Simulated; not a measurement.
# What PBE and CCSD(T) cost for H2TeS

H2TeS (SMILES S[TeH]) has 4 atoms, and is taken here as neutral and with spin multiplicity 1. A run at the CCSD(T)/def2-TZVPP level (120 basis functions) finished in 8.0 s, on 2 threads of an Arm Neoverse V2.

Neighbour distances: Te–S 2.38 Å, Te–H 1.66 Å, S–H 1.34 Å. Single points, run with an electronic-structure code. Settings: def2-TZVPP (120 functions); core potential. Each one ran with 2 threads of an Arm Neoverse V2.
- PBE-D4: 0.75 s; energy −667.26176 hartree
- r²SCAN-D4: 1.9 s; energy −667.51430 hartree
- B3LYP-D4: 0.95 s; energy −667.55301 hartree
- PBE0-D4: 1.0 s; energy −667.31118 hartree, HOMO–LUMO gap 4.91 eV
- ωB97M-V: 3.6 s; energy −667.38036 hartree
- CCSD(T) (9 frozen orbitals): 8.0 s; energy −666.38173 hartree, correlation energy −0.66548 hartree

On like hardware and at like settings, ωB97M-V took about 2.0 times as long as r²SCAN-D4, and CCSD(T) about 4.3 times. No ratio to r²SCAN-D4 is drawn for B3LYP-D4, because of a very short run.

The CCSD(T) run was launched with `dft run in.yaml --threads 2 --pin off --events-out ev --progress --plain --max-ram 4352MiB`.

Each time is the wall time of a single run on a shared host, where other jobs can slow it. The program was a development build of December 2026, and later builds may differ in speed. Unless noted, its times include a search for a lower state from other starts. Results belong to these settings; their convergence is not shown here.
